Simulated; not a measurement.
The cost of calculations on Zn4SnGe3P8

The system is a crystal of composition Zn4SnGe3P8. A run at the HSE06 level (16 atoms, 4×4×2 k mesh) needed 6.4 min, on 8 threads of an Intel Xeon at 2.7 GHz. Every run below took under ten minutes.

Starting cell: 16 atoms, space group C2, edges of 6.712, 6.712 and 7.737 Å, angles of 90°, 90° and 109.6°, 20.52 Å³ per atom. Relaxations of cell and atoms, run with an electronic-structure code. Settings: a 4×4×4 k mesh; no spin polarisation.

Method  Basis        Relaxed volume (Å³/atom)  Gap (eV)  Wall time  Hardware
PBE     PAW, 420 eV  21.17                     0.90      70 s       4 threads, Intel Xeon Platinum 8488C (Sapphire Rapids)
PBEsol  PAW, 420 eV  20.34                     0.99      3.6 min    4 threads, Intel Xeon at 2.5 GHz (Skylake/Cascade Lake)
r²SCAN  PAW, 500 eV  20.57                     1.36      6.5 min    4 threads, Intel Xeon at 2.5 GHz (Skylake/Cascade Lake)

No ratio to PBE is drawn for r²SCAN, since the runs differ in hardware and settings.

Another cell: 16 atoms, space group C2, edges of 6.668, 6.668 and 7.742 Å, angles of 90°, 90° and 109°, 20.33 Å³ per atom. Single points with forces, stress and bands on a path, computed with an electronic-structure code. Settings: plane waves to 420 eV with PAW; no spin polarisation.

Method  k mesh  Gap (eV)  Pressure (GPa)  Largest force (eV/Å)  Wall time  Hardware
PBEsol  4×4×4   0.99      0.0             0.002                 78 s       4 threads, Intel Xeon at 2.5 GHz (Skylake/Cascade Lake)
HSE06   4×4×2   1.80      1.7             0.392                 6.4 min    8 threads, Intel Xeon at 2.7 GHz

No ratio is drawn from the two times, since the runs differ in hardware and settings.

The HSE06 run was launched with:
    dft run input.yaml --threads 8 --pin off --max-ram 20480MiB --backend cpu --events-out ev --progress --plain --runs-dir out

Times are wall-clock times, each measured once on a host shared with other jobs, which makes it rough. The program was a development build of December 2026, and later builds may differ in speed. Gaps are read on the k mesh, which can miss the band edges. The results hold for the settings shown, and need not be converged.
